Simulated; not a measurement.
# The cost of calculations on AlSiH4O2F

AlSiH4O2F (SMILES [OH][Al]([F])[O][SiH3]) has 9 atoms, and is taken here as neutral and with spin multiplicity 3, which need not be its ground state. A run at the B3LYP/6-31G* level (91 basis functions) took 83 s, on 1 thread of an Arm Neoverse V2.

Neighbour distances include: Al–F 1.64 Å, Si–O 1.63 Å, Al–O 1.67 to 1.68 Å, Si–H 1.49 Å. Single points, computed with an electronic-structure code. Settings: unrestricted. Each run used 1 thread of an Arm Neoverse V2.

| Method | Basis | Energy (hartree) | Wall time |
| --- | --- | --- | --- |
| HF | 3-21G (61 functions) | −778.12216 | 11 s |
| B3LYP | 6-31G* (91 functions) | −784.59668 | 83 s |

No cost ratio is given, since the runs differ in settings.

The B3LYP/6-31G* run was launched with `dft run input.yaml --threads 1 --pin off --max-ram 2610MiB --events-out events.jsonl --progress --plain --runs-dir runs`.

Times are wall-clock times, each measured once on a shared host, where other jobs can slow it. The program was a development build of December 2026, and later builds may differ in speed. Unless noted, its times include a search for a lower state from other starts. Results belong to these settings; their convergence is not shown here.
